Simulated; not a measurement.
What HF and r²SCAN cost for C5H5BrO2

C5H5BrO2 (SMILES COc1cocc1Br) has 13 atoms, and is taken here as neutral and with spin multiplicity 1. A run at the r²SCAN-D4/def2-SVP level (155 basis functions) took 2.3 s, on 4 threads of an Arm Neoverse V1. Every run below took under ten seconds.

Neighbour distances: C–Br 1.87 Å, C–O 1.34 to 1.41 Å, C–C 1.36 to 1.43 Å, C–H 1.07 to 1.09 Å. Single points, computed with an electronic-structure code. Each one ran with 4 threads of an Arm Neoverse V1.

Method     Basis                     Energy (hartree)  Wall time  Notes
r²SCAN-D4  def2-SVP (155 functions)  −2917.33310       2.3 s      no search from other starts
HF         STO-3G (58 functions)     −2882.25744       0.30 s

No cost ratio is given, since the runs differ in settings.

The r²SCAN-D4/def2-SVP run was launched with:
    dft run input.yaml --threads 4 --pin off --max-ram 7830MiB --events-out events.jsonl --progress --plain --runs-dir runs

Times are wall-clock times, each measured once on a shared host, where other jobs can slow it. The times of the program are those of a development build of December 2026. Unless noted, its times include a search for a lower state from other starts. The results hold for the settings shown, and need not be converged.
